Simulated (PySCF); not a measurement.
# C8H9FO at 2 levels of theory: results, times and hardware

C8H9FO (SMILES CCOc1ccccc1F) has 19 atoms, and is taken here as neutral and with spin multiplicity 1. An NMR calculation at the PBE0/pcSseg-1 level (215 basis functions) finished in 51 s in PySCF, on 1 thread of an Intel Xeon Platinum 8259CL (Cascade Lake). Every run below took under a minute.

Neighbour distances: C–F 1.33 Å, C–O 1.34 to 1.41 Å, C–C 1.38 to 1.51 Å, C–H 1.09 to 1.10 Å. NMR calculations, run with PySCF 2.14.0 (with in-house routines). Settings: pcSseg-1 (215 functions); density fitting. Each run used 1 thread of an Intel Xeon Platinum 8259CL (Cascade Lake).
- PBE0 (also field gradients): 51 s; mean C shielding 75.0 ppm, mean H shielding 26.83 ppm, HOMO–LUMO gap 6.22 eV
- mPW1PW91: 47 s; mean C shielding 74.0 ppm, mean H shielding 26.89 ppm, HOMO–LUMO gap 6.23 eV

No ratio is drawn from the two times, since the runs differ in settings.

Each time is the wall time of a single run on a shared host, where other jobs can slow it. The results hold for the settings shown, and need not be converged.
